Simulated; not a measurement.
# Na3Sn at 3 levels of theory: results, times and hardware

Na3Sn has 4 atoms, and is taken here as neutral and with spin multiplicity 2. A run at the PBE0-D4/def2-TZVPD level (161 basis functions) needed 9.5 s, on 4 threads of an Arm Neoverse V2, building on an earlier run. Every run below took under a minute.

Neighbour distances: Na–Sn 2.97 Å, Na–Na 3.79 Å. Single points, run with an electronic-structure code. Settings: def2-TZVPD (161 functions); unrestricted; no search from other starts; core potential; started from an earlier run. Each one ran with 4 threads of an Arm Neoverse V2.

| Method | Energy (hartree) | Wall time |
| --- | --- | --- |
| PBE-D4 | −700.86503 | 6.5 s |
| r²SCAN-D4 | −701.19314 | 16 s |
| PBE0-D4 | −700.91022 | 9.5 s |

No ratio to PBE-D4 is drawn for r²SCAN-D4 or PBE0-D4, because of a start from an earlier run.

The PBE0-D4 run was launched with `dft run in.yaml --threads 4 --pin off --events-out ev --progress --plain --max-ram 3916MiB`.

Each time is the wall time of a single run on a host shared with other jobs, which makes it rough. The times of the program are those of a development build of December 2026. Results belong to these settings; their convergence is not shown here.
